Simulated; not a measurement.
# GeSiH7 at 11 levels of theory: results, times and hardware

GeSiH7 has 9 atoms, and is taken here as neutral and with spin multiplicity 2. A run at the CCSDT(Q)/cc-pVDZ level (80 basis functions) finished in 10 s, on one NVIDIA H100 GPU and 2 threads of an AMD EPYC 7R13 (Zen 3). Every run below took under a minute.

Neighbour distances: Ge–H 1.54 Å, Si–H 1.48 Å. No bond of normal length joins SiH3, H and GeH3, which come within 1.86 Å. The geometry need not be a minimum. Single points, computed with an electronic-structure code. Settings: cc-pVDZ (80 functions).

| Method | Energy (hartree) | Correlation energy (hartree) | Dipole (D) | Wall time | Hardware | Notes |
| --- | --- | --- | --- | --- | --- | --- |
| PBE | −2370.08089 | – | – | 2.1 s | 1 thread, AMD EPYC 7R13 (Zen 3) | unrestricted |
| r²SCAN | −2370.52288 | – | 0.02 | 5.5 s | 1 thread, AMD EPYC 7R13 (Zen 3) | unrestricted; also forces |
| HF | −2368.23976 | – | – | 1.5 s | 1 thread, AMD EPYC 7R13 (Zen 3) | unrestricted |
| B3LYP | −2370.64367 | – | – | 3.1 s | 1 thread, AMD EPYC 7R13 (Zen 3) | unrestricted |
| HSE06 | −2370.16626 | – | – | 3.4 s | 1 thread, AMD EPYC 7R13 (Zen 3) | unrestricted |
| r²SCANh | −2370.51412 | – | – | 5.5 s | 1 thread, AMD EPYC 7R13 (Zen 3) | unrestricted |
| B2PLYP | −2369.99855 | – | – | 3.3 s | 1 thread, AMD EPYC 7R13 (Zen 3) | 19 frozen orbitals; unrestricted |
| RPA@PBE | −2368.67766 | −0.47580 | – | 2.8 s | 1 thread, AMD EPYC 7R13 (Zen 3) | 19 frozen orbitals; unrestricted |
| SC-NEVPT2(3,3) | −2368.45813 | – | – | 3.6 s | 1 thread, AMD EPYC 7R13 (Zen 3) | frozen core; restricted open-shell |
| CCSD(T) | −2368.51880 | −0.27904 | – | 18 s | 1 thread, AMD EPYC 7R13 (Zen 3) | 19 frozen orbitals; unrestricted; also forces |
| CCSDT(Q) | −2368.52044 | −0.28067 | – | 10 s | 1 × NVIDIA H100 + 2 threads, AMD EPYC 7R13 (Zen 3) | 19 frozen orbitals; unrestricted |

No ratio to PBE is drawn for the higher levels, because of different hardware or settings or searches for a lower state. CCSDT(Q) lies 1.64 millihartree below CCSD(T).

The CCSDT(Q) run was launched with `dft run in.yaml --threads 2 --pin off --events-out ev --progress --plain --max-ram 16896MiB --backend cuda --devices 0, --max-vram 18GiB`.

Each time is the wall time of a single run on a host shared with other jobs, which makes it rough. Other jobs may have used the GPU too. The times of the program are those of a development build of December 2026. Unless noted, its times include a search for a lower state from other starts. Results belong to these settings; their convergence is not shown here.
